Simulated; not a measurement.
C6H18OSn: results and run times by method

C6H18OSn has 26 atoms, and is taken here as neutral and with spin multiplicity 1. A run at the CCSD(T)/def2-TZVPP level finished in 57 s, on one NVIDIA H100 GPU and 4 threads of an AMD EPYC 7R13 (Zen 3). Every run below took under a minute.

Neighbour distances: Sn–C 2.16 Å, C–O 1.39 Å, C–H 1.10 to 1.11 Å. No bond of normal length joins C4H12Sn and C2H6O, which come within 2.40 Å. Single points, computed with an electronic-structure code. Settings: def2-TZVPP; core potential. Hardware for each run: one NVIDIA H100 GPU and 4 threads of an AMD EPYC 7R13 (Zen 3).

Method     Energy (hartree)  Dipole (D)  Wall time  Notes
PBE-D4     −528.68189        1.76        6.1 s      also forces
r²SCAN-D4  −528.99438        1.81        7.4 s      also forces
B3LYP-D4   −529.22901        1.89        7.4 s      also forces
PBE0-D4    −528.73972        1.87        5.1 s      also forces
ωB97M-V    −528.86950        1.90        8.1 s      also forces
PBE-QIDH   −528.49067        –           6.2 s
MP2        −527.66544        –           6.0 s
CCSD(T)    −527.80836        –           57 s

No ratio to PBE-D4 is drawn for the higher levels, because of different settings or a GPU on a shared host.

Times are wall-clock times, each measured once on a shared host, where other jobs can slow it. Other jobs may have used the GPU too. The program was a development build of December 2026, and later builds may differ in speed. Unless noted, its times include a search for a lower state from other starts. The results hold for the settings shown, and need not be converged.
